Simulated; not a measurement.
# The cost of calculations on WCl3F3

WCl3F3 (SMILES [F][W]([F])([F])([Cl])([Cl])[Cl]) has 7 atoms, and is taken here as neutral and with spin multiplicity 1. A run at the CCSD(T)/def2-SVP level (128 basis functions) finished in 24 s, on 4 threads of an Arm Neoverse V2. Every run below took under a minute.

Neighbour distances: W–Cl 2.27 to 2.28 Å, W–F 1.84 to 1.85 Å. Single points, run with an electronic-structure code. Settings: core potential. Each one ran with 4 threads of an Arm Neoverse V2.

| Method | Basis | Energy (hartree) | Correlation energy (hartree) | HOMO–LUMO gap (eV) | Dipole (D) | Wall time | Notes |
| --- | --- | --- | --- | --- | --- | --- | --- |
| BLYP-D4 | def2-TZVPP (275 functions) | −1747.68442 | – | 2.56 | – | 3.3 s |  |
| revPBE-D4 | def2-TZVPP (275 functions) | −1747.43385 | – | 2.63 | – | 3.2 s |  |
| B97M-V | def2-TZVPP (275 functions) | −1747.23121 | – | 2.99 | – | 14 s |  |
| r²SCAN-D4 | def2-TZVPP (275 functions) | −1747.53483 | – | 2.88 | 0.70 | 9.0 s | also forces |
| HSE06-D4 | def2-TZVPP (275 functions) | −1746.90038 | – | 3.68 | – | 7.0 s |  |
| LC-ωPBE | def2-TZVPP (275 functions) | −1747.14043 | – | 9.07 | – | 4.4 s |  |
| PBE0-D4 | def2-TZVPP (275 functions) | −1746.93566 | – | 4.45 | – | 6.0 s |  |
| PBE-QIDH | def2-TZVPP (275 functions) | −1746.53657 | – | – | – | 10 s | 18 frozen orbitals |
| MP2 | def2-TZVPP (275 functions) | −1745.42501 | −1.84059 | – | – | 6.0 s | 18 frozen orbitals |
| RPA@PBE | def2-TZVPP (275 functions) | −1746.19457 | −2.75294 | – | – | 11 s | 18 frozen orbitals |
| CCSD(T) | def2-SVP (128 functions) | −1744.07335 | −1.39212 | – | – | 24 s | 18 frozen orbitals |

With matching settings and hardware, PBE-QIDH/def2-TZVPP took about 3.1 times as long as BLYP-D4/def2-TZVPP, MP2/def2-TZVPP about 1.8 times and RPA@PBE/def2-TZVPP about 3.4 times. No ratio to BLYP-D4/def2-TZVPP is drawn for r²SCAN-D4/def2-TZVPP or CCSD(T)/def2-SVP, since the runs differ in settings.

The CCSD(T)/def2-SVP run was launched with `dft run in.yaml --threads 4 --pin off --events-out ev --progress --plain --max-ram 11315MiB`.

Each time is the wall time of a single run on a shared host, where other jobs can slow it. The program was a development build of December 2026, and later builds may differ in speed. Unless noted, its times include a search for a lower state from other starts. Results belong to these settings; their convergence is not shown here.
